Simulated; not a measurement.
# H2TeSO: results and run times by method

H2TeSO has 5 atoms, and is taken here as neutral and with spin multiplicity 1. A run at the CCSD(T)/def2-TZVPP level (151 basis functions) needed 40 s, on 2 threads of an Intel Xeon Platinum 8259CL (Cascade Lake). Every run below took under a minute.

Neighbour distances: Te–S 2.66 Å, Te–O 1.82 Å, S–H 1.35 Å. Single points, run with an electronic-structure code. Settings: def2-TZVPP (151 functions); core potential. Hardware for each run: 2 threads of an Intel Xeon Platinum 8259CL (Cascade Lake).

| Method | Energy (hartree) | Correlation energy (hartree) | HOMO–LUMO gap (eV) | Wall time | Notes |
| --- | --- | --- | --- | --- | --- |
| PBE-D4 | −742.37847 | – | – | 1.9 s |  |
| r²SCAN-D4 | −742.66175 | – | – | 3.4 s |  |
| B3LYP-D4 | −742.73445 | – | – | 2.4 s |  |
| PBE0-D4 | −742.40978 | – | 2.66 | 2.3 s |  |
| ωB97M-V | −742.53715 | – | – | 6.5 s |  |
| CCSD(T) | −741.43322 | −0.92646 | – | 40 s | 10 frozen orbitals |

On like hardware and at like settings, r²SCAN-D4 took about 1.8 times as long as PBE-D4, ωB97M-V about 3.5 times and CCSD(T) about 22 times.

The CCSD(T) run was launched with `dft run in.yaml --threads 2 --pin off --events-out ev --progress --plain --max-ram 4352MiB`.

Each time is the wall time of a single run on a shared host, where other jobs can slow it. The program was a development build of December 2026, and later builds may differ in speed. Unless noted, its times include a search for a lower state from other starts. The results hold for the settings shown, and need not be converged.
